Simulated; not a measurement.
# VSi48C48 at 2 levels of theory: results, times and hardware

The system is a supercell of composition VSi48C48 with a charge of +1 per cell. A run at the HSE06 level (97 atoms, 1×1×1 shifted k mesh) needed 21 min, on 7 threads of an Arm Neoverse V2.

Starting cell: 97 atoms, edges of 9.234, 10.663 and 10.076 Å, angles of 90°, 10.23 Å³ per atom. Relaxation of the atoms, run with an electronic-structure code. Further output: populations. Settings: plane waves to 420 eV with PAW; a 1×1×1 shifted k mesh; spin-polarised; symmetry off. PBEsol took 3.3 min on 7 threads of an Arm Neoverse V2. Result: gap 0.27 eV, net moment 2.00 μB.

Cell: 97 atoms, edges of 9.234, 10.663 and 10.076 Å, angles of 90°, 10.23 Å³ per atom. Its atoms' positions may differ from those above. Single point with forces, populations and analysis of states, run with an electronic-structure code. Settings: plane waves to 420 eV with PAW; a 1×1×1 shifted k mesh; spin-polarised; symmetry off. HSE06 took 21 min on 7 threads of an Arm Neoverse V2. Result: largest force 0.667 eV/Å.

At one k point in this cell, the results of HSE06 may be off. The forces show that the atoms are well away from equilibrium.

The HSE06 run was launched with `dft run in.yaml --threads 7 --pin off --max-ram 13300MiB --runs-dir r --events-out ev --progress --plain`.

Each time is the wall time of a single run on a shared host, where other jobs can slow it. The program was a development build of December 2026, and later builds may differ in speed. With spin, its times can include a search for a lower state. Gaps lie between the cell's highest filled and lowest empty level on the k mesh. Results belong to these settings; their convergence is not shown here.
